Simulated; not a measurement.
Timings for C4H8GaN: HF and r²SCAN

C4H8GaN has 14 atoms, and is taken here as neutral and with spin multiplicity 1. A run at the r²SCAN-D4/def2-SVP level (142 basis functions) needed 1.7 s, on 2 threads of an Intel Xeon 6975P-C (Granite Rapids). Every run below took under ten seconds.

Neighbour distances: Ga–C 2.04 to 2.44 Å, C–N 1.15 Å, C–C 1.42 Å, C–H 1.09 Å. Single points, run with an electronic-structure code. Each run used 2 threads of an Intel Xeon 6975P-C (Granite Rapids).

Method     Basis                     Energy (hartree)  HOMO–LUMO gap (eV)  Wall time  Notes
r²SCAN-D4  def2-SVP (142 functions)  −2136.29056       5.23                1.7 s      no search from other starts
HF         STO-3G (51 functions)     −2108.86811       –                   0.28 s

No cost ratio is given, since the runs differ in settings.

The r²SCAN-D4/def2-SVP run was launched with:
    dft run input.yaml --threads 2 --pin off --max-ram 5220MiB --events-out events.jsonl --progress --plain --runs-dir runs

Each time is the wall time of a single run on a shared host, where other jobs can slow it. The program was a development build of December 2026, and later builds may differ in speed. Unless noted, its times include a search for a lower state from other starts. Results belong to these settings; their convergence is not shown here.
